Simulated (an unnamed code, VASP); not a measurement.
# MgCd2Se at 2 levels of theory: results, times and hardware

The system is a crystal of composition MgCd2Se. A run at the r²SCAN level (4 atoms, 10×10×6 k mesh) needed 12 min in VASP, with 1 MPI rank on an Intel Xeon.

Starting cell: 4 atoms, space group Pmm2, edges of 3.025, 3.927 and 6.666 Å, angles of 90°, 19.79 Å³ per atom. Relaxation of cell and atoms, run with the unnamed code. Settings: plane waves to 420 eV with PAW; a 6×5×3 k mesh; no spin polarisation; PBE. Result: relaxed volume 25.00 Å³/atom, no gap.

Another cell: 4 atoms, space group Pmm2, edges of 3.643, 3.794 and 7.277 Å, angles of 90°, 25.15 Å³ per atom. Single point with forces and stress, run with VASP 6.6.1. Settings: plane waves to 660 eV with PAW (Cd, Mg, Se); a 10×10×6 k mesh; no spin polarisation. r²SCAN took 12 min with 1 MPI rank on an Intel Xeon. Result: no gap, pressure −1.5 GPa, largest force 0.114 eV/Å.

The time of r²SCAN includes a first step with PBE, which took 3.6 min.

Each step of the r²SCAN run was launched with `mpirun -np 1 vasp_std > vasp.out`.

Times are wall-clock times, each measured once on a host shared with other jobs, which makes it rough. Results belong to these settings; their convergence is not shown here.
